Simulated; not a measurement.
# The cost of calculations on Cd3Te2

The system is a crystal of composition Cd3Te2. A run at the r²SCAN level (5 atoms, 8×8×4 k mesh) needed 96 s, on 1 thread of an Arm Neoverse V2. Every run below took under five minutes.

Cell: 5 atoms, space group P-4m2, edges of 4.626, 4.626 and 9.592 Å, angles of 90°, 41.06 Å³ per atom. Single points, run with an electronic-structure code. Settings: an 8×8×4 k mesh; no spin polarisation. Each run used 1 thread of an Arm Neoverse V2.
- PBE (plane waves to 420 eV with PAW; started from an earlier run; also analysis of states): 71 s; gap 0.21 eV
- r²SCAN (plane waves to 500 eV with PAW; also forces and stress): 96 s; gap 0.61 eV, pressure −1.0 GPa, largest force 0.043 eV/Å

No cost ratio is given, since the runs differ in settings.

The r²SCAN run was launched with `dft run input.yaml --threads 1 --pin off --max-ram 2560MiB --backend cpu --events-out ev --progress --plain --runs-dir out`.

Each time is the wall time of a single run on a shared host, where other jobs can slow it. The times of the program are those of a development build of December 2026. Gaps are read on the k mesh, which can miss the band edges. The results hold for the settings shown, and need not be converged.
